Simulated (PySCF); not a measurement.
C2H12Ge2OSi: results and run times by method

C2H12Ge2OSi (SMILES CO[CH2][GeH2][GeH2][SiH3]) has 18 atoms, and is taken here as neutral and with spin multiplicity 1. An NMR calculation at the PBE0/pcSseg-1 level (217 basis functions) needed 51 s in PySCF, on 1 thread of an Arm Neoverse V1. Every run below took under five minutes.

Neighbour distances include: Ge–Ge 2.42 Å, Ge–Si 2.38 Å, Ge–C 1.98 Å, C–O 1.40 Å. NMR calculations, computed with PySCF 2.14.0 (with in-house routines). Settings: pcSseg-1 (217 functions); density fitting. Each one ran with 1 thread of an Arm Neoverse V1.

Method     Mean C shielding (ppm)  Mean H shielding (ppm)  HOMO–LUMO gap (eV)  Wall time  Notes
CAM-B3LYP  121.6                   27.87                   9.92                68 s
PBE0       123.9                   27.77                   7.71                51 s       also field gradients

No ratio is drawn from the two times, since the runs differ in settings.

Times are wall-clock times, each measured once on a shared host, where other jobs can slow it. The results hold for the settings shown, and need not be converged.
